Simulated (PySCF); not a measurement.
# Timings for C4H14AsPSi: ωB97X-D and PBE0

C4H14AsPSi (SMILES C[SiH](C)P[As](C)C) has 21 atoms, and is taken here as neutral and with spin multiplicity 1. An NMR calculation at the PBE0/pcSseg-1 level (227 basis functions) finished in 40 s in PySCF, on 1 thread of an Arm Neoverse V2. Every run below took under a minute.

Neighbour distances include: As–P 2.35 Å, C–As 1.97 Å, Si–P 2.27 Å, Si–C 1.88 Å. NMR calculations, computed with PySCF 2.14.0 (with in-house routines). Settings: pcSseg-1 (227 functions); density fitting. Each one ran with 1 thread of an Arm Neoverse V2.
- PBE0 (continuum solvent, methanol): 40 s; mean C shielding 177.4 ppm, mean H shielding 30.17 ppm, HOMO–LUMO gap 6.25 eV
- ωB97X-D: 56 s; mean C shielding 177.5 ppm, mean H shielding 30.42 ppm, HOMO–LUMO gap 9.55 eV

No cost ratio is given, since the runs differ in settings.

Times are wall-clock times, each measured once on a host shared with other jobs, which makes it rough. The results hold for the settings shown, and need not be converged.
